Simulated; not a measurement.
BHBrCl2F: results and run times by method

BHBrCl2F has 6 atoms, and is taken here as neutral and with spin multiplicity 1. A geometry optimisation at the PBE0-D4/def2-SVP level (101 basis functions) finished in 17 s, on 2 threads of an Intel Xeon 6975P-C (Granite Rapids). Every run below took under a minute.

Neighbour distances at the start: B–Br 2.00 Å, B–Cl 1.73 Å, F–H 0.92 Å. No bond of normal length joins BBrCl2 and HF, which come within 2.52 Å. Geometry optimisation, computed with an electronic-structure code. Settings: def2-SVP (101 functions). PBE0-D4 took 17 s on 2 threads of an Intel Xeon 6975P-C (Granite Rapids). Result: energy −3618.54823 hartree, dipole 1.27 D.

Neighbour distances at the start: B–Br 2.01 Å, B–Cl 1.74 Å, F–H 0.93 Å. No bond of normal length joins BBrCl2 and HF, which come within 2.52 Å. Geometry optimisation, computed with an electronic-structure code. Settings: def2-SVP (101 functions). PBE-D4 took 17 s on 2 threads of an Arm Neoverse V2. Result: energy −3618.37728 hartree, dipole 1.18 D.

The PBE0-D4 run was launched with:
    dft run input.yaml --threads 2 --pin off --max-ram 3072MiB --backend cpu --events-out ev --progress --plain --runs-dir out

Each time is the wall time of a single run on a host shared with other jobs, which makes it rough. The program was a development build of December 2026, and later builds may differ in speed. Unless noted, its times include a search for a lower state from other starts. The results hold for the settings shown, and need not be converged.
